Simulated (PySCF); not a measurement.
# C2HAuF: results and run times by method

C2HAuF has 5 atoms, and is taken here with a charge of +1 and with spin multiplicity 1. A run at the PBE0-D3(BJ)/def2-TZVP level (139 basis functions) finished in 6.2 s in PySCF, on 1 thread of an Arm Neoverse N1. Every run below took under a minute.

Neighbour distances: Au–C 2.08 to 2.23 Å, C–F 1.24 Å, C–C 1.25 Å, C–H 1.09 Å. Single points, run with PySCF 2.14.0 (with in-house routines). Settings: def2-TZVP (139 functions); density fitting; core potential. Hardware for each run: 1 thread of an Arm Neoverse N1.
- PBE-D3(BJ): 14 s; energy −311.92879 hartree, HOMO–LUMO gap 2.81 eV
- TPSS-D3(BJ): 19 s; energy −312.07103 hartree, HOMO–LUMO gap 3.02 eV
- BHandHLYP: 5.7 s; energy −311.84389 hartree, HOMO–LUMO gap 7.29 eV
- CAM-B3LYP-D3(BJ): 7.3 s; energy −311.95424 hartree, HOMO–LUMO gap 7.47 eV
- PBE0-D3(BJ): 6.2 s; energy −311.87956 hartree, HOMO–LUMO gap 5.16 eV

On like hardware and at like settings, PBE0-D3(BJ) took about 0.46 times as long as PBE-D3(BJ). A ratio under one can come from fewer iterations or a quieter host. No ratio to PBE-D3(BJ) is drawn for TPSS-D3(BJ), since the runs differ in settings.

Times are wall-clock times, each measured once on a host shared with other jobs, which makes it rough. The results hold for the settings shown, and need not be converged.
